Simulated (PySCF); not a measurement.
# C6H9P: results and run times by method

C6H9P (SMILES C#CP(C)C(=C)C) has 16 atoms, and is taken here as neutral and with spin multiplicity 1. An NMR calculation at the PBE0/pcSseg-1 level (171 basis functions) needed 37 s in PySCF, on 1 thread of an Intel Xeon Platinum 8488C (Sapphire Rapids).

Neighbour distances: C–P 1.77 to 1.86 Å, C–C 1.20 to 1.50 Å, C–H 1.05 to 1.09 Å. NMR calculations, run with PySCF 2.14.0 (with in-house routines). Settings: density fitting.

| Method | Basis | Mean C shielding (ppm) | Mean H shielding (ppm) | HOMO–LUMO gap (eV) | Wall time | Hardware | Notes |
| --- | --- | --- | --- | --- | --- | --- | --- |
| B97-D | pcSseg-1 (171 functions) | 99.1 | 29.08 | 4.62 | 64 s | 1 thread, Intel Xeon Platinum 8488C (Sapphire Rapids) |  |
| OPBE | def2-SVP (147 functions) | 117.7 | 29.15 | 4.65 | 67 s | 1 thread, Intel Xeon Platinum 8259CL (Cascade Lake) | also field gradients and a triplet excitation |
| PBE0 | pcSseg-1 (171 functions) | 100.4 | 28.93 | 6.57 | 37 s | 1 thread, Intel Xeon Platinum 8488C (Sapphire Rapids) | also field gradients |

No ratio to B97-D/pcSseg-1 is drawn for PBE0/pcSseg-1, since the runs differ in settings.

Each time is the wall time of a single run on a host shared with other jobs, which makes it rough. The results hold for the settings shown, and need not be converged.
